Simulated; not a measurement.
# Timings for C2H4Li: r²SCAN and PBE0

C2H4Li has 7 atoms, and is taken here with a charge of +1 and with spin multiplicity 3, which need not be its ground state. A run at the PBE0/def2-TZVPD level (127 basis functions) needed 1.5 s, on 2 threads of an Intel Xeon Platinum 8488C (Sapphire Rapids). Every run below took under ten seconds.

Neighbour distances: C–C 1.34 Å, Li–C 2.35 Å, C–H 1.09 Å. Single point, computed with an electronic-structure code. Settings: def2-TZVPD (127 functions); unrestricted. PBE0 took 1.5 s on 2 threads of an Intel Xeon Platinum 8488C (Sapphire Rapids). Result: energy −85.64934 hartree.

Another geometry was used too. Neighbour distances: C–C 1.33 Å, Li–C 2.35 to 2.37 Å, C–H 1.08 to 1.09 Å. Single point, computed with an electronic-structure code. Settings: def2-SVP (57 functions); unrestricted; no search from other starts. r²SCAN-D4 took 0.80 s on 2 threads of an Intel Xeon Platinum 8488C (Sapphire Rapids). Result: energy −85.62372 hartree.

The PBE0/def2-TZVPD run was launched with `dft run input.yaml --threads 2 --pin off --max-ram 4350MiB --events-out events.jsonl --progress --plain --runs-dir runs`.

Each time is the wall time of a single run on a shared host, where other jobs can slow it. The times of the program are those of a development build of December 2026. Unless noted, its times include a search for a lower state from other starts. Results belong to these settings; their convergence is not shown here.
